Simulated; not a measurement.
# What HF and r²SCAN cost for Ge2H4O

Ge2H4O (SMILES [OH][GeH2][GeH]) has 7 atoms, and is taken here as neutral and with spin multiplicity 1. A run at the r²SCAN-D4/def2-SVP level (98 basis functions) finished in 2.1 s, on 1 thread of an Intel Xeon at 2.7 GHz.

Neighbour distances: Ge–Ge 2.47 Å, Ge–O 1.79 Å, Ge–H 1.55 to 1.62 Å, O–H 0.95 Å. Single points, computed with an electronic-structure code. Hardware for each run: 1 thread of an Intel Xeon at 2.7 GHz.
- r²SCAN-D4 (def2-SVP, 98 functions; no search from other starts): 2.1 s; energy −4230.96873 hartree, HOMO–LUMO gap 2.06 eV
- HF (STO-3G, 45 functions): 0.51 s; energy −4179.61500 hartree

No cost ratio is given, since the runs differ in settings.

The r²SCAN-D4/def2-SVP run was launched with `dft run input.yaml --threads 1 --pin off --max-ram 2610MiB --events-out events.jsonl --progress --plain --runs-dir runs`.

Each time is the wall time of a single run on a host shared with other jobs, which makes it rough. The program was a development build of December 2026, and later builds may differ in speed. Unless noted, its times include a search for a lower state from other starts. The results hold for the settings shown, and need not be converged.
